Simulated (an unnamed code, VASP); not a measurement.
# Timings for YbPd: PBE, HSE06 and more

The system is a crystal of composition YbPd. A run at the HSE06 level (2 atoms, 5×5×5 k mesh) finished in 1.7 h in VASP, with 4 MPI ranks on an Intel Xeon Platinum 8259CL (Cascade Lake).

Cell: 2 atoms, space group Pm-3m, edges of 3.447 Å, angles of 90°, 20.48 Å³ per atom. Single points with populations, run with VASP 6.6.1. Settings: spin-polarised.

| Method | Basis | k mesh | Gap (eV) | Pressure (GPa) | Net moment (μB) | Wall time | Hardware | Notes |
| --- | --- | --- | --- | --- | --- | --- | --- | --- |
| PBE | PAW (Pd, Yb), 520 eV | 8×8×8 | none | 3.8 | 0.25 | 2.3 min | 1 MPI rank, Intel Xeon Platinum 8488C (Sapphire Rapids) |  |
| r²SCAN | PAW (Pd, Yb), 800 eV | 5×5×5 | 0.33 | 3.2 | 0.00 | 2.8 min | 1 MPI rank, AMD EPYC 7R13 (Zen 3) |  |
| HSE06 | PAW (Pd, Yb), 520 eV | 5×5×5 | 1.17 | 4.3 | 0.00 | 1.7 h | 4 MPI ranks, Intel Xeon Platinum 8259CL (Cascade Lake) | also fields on a grid |
| PBE0 | PAW (Pd, Yb), 520 eV | 5×5×5 | 1.82 | 3.5 | 0.00 | 23 min | 4 MPI ranks, Intel Xeon Platinum 8488C (Sapphire Rapids) | also fields on a grid |

No ratio to PBE is drawn for r²SCAN, HSE06 or PBE0, since the runs differ in hardware and settings. The times of r²SCAN, HSE06 and PBE0 include a first step with PBE, which took 52 s, 27 s and 18 s. A busy host probably lengthened the run of r²SCAN.

Starting cell: 2 atoms, space group Pm-3m, edges of 3.458 Å, angles of 90°, 20.68 Å³ per atom. Relaxations of cell and atoms, computed with the unnamed code. Further output: fields on a grid. Settings: no spin polarisation.

| Method | Basis | k mesh | Relaxed volume (Å³/atom) | Gap (eV) |
| --- | --- | --- | --- | --- |
| PBEsol | PAW, 420 eV | 12×12×12 | 20.14 | none |
| r²SCAN | PAW, 500 eV | 10×10×10 | 20.78 | none |

Each step of the HSE06 run was launched with `mpirun -np 4 vasp_std > vasp.out`.

Times are wall-clock times, each measured once on a shared host, where other jobs can slow it. The unnamed code was a development build of December 2026. Gaps are read on the k mesh, which can miss the band edges. The results hold for the settings shown, and need not be converged.
